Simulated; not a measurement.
# What HF and r²SCAN cost for C6H4BrNO

C6H4BrNO (SMILES O=Cc1cncc(Br)c1) has 13 atoms, and is taken here as neutral and with spin multiplicity 1. A run at the r²SCAN-D4/def2-SVP level (164 basis functions) finished in 8.1 s, on 2 threads of an Intel Xeon at 2.5 GHz (Skylake/Cascade Lake). Every run below took under ten seconds.

Neighbour distances include: C–Br 1.90 Å, C–O 1.20 Å, C–N 1.32 Å, C–C 1.38 to 1.47 Å. Single points, computed with an electronic-structure code. Each run used 2 threads of an Intel Xeon at 2.5 GHz (Skylake/Cascade Lake).
- r²SCAN-D4 (def2-SVP, 164 functions; no search from other starts): 8.1 s; energy −2934.37811 hartree, HOMO–LUMO gap 3.21 eV
- HF (STO-3G, 62 functions): 1.7 s; energy −2898.95511 hartree

No ratio is drawn from the two times, since the runs differ in settings.

The r²SCAN-D4/def2-SVP run was launched with `dft run input.yaml --threads 2 --pin off --max-ram 5220MiB --events-out events.jsonl --progress --plain --runs-dir runs`.

Each time is the wall time of a single run on a host shared with other jobs, which makes it rough. The program was a development build of December 2026, and later builds may differ in speed. Unless noted, its times include a search for a lower state from other starts. Results belong to these settings; their convergence is not shown here.
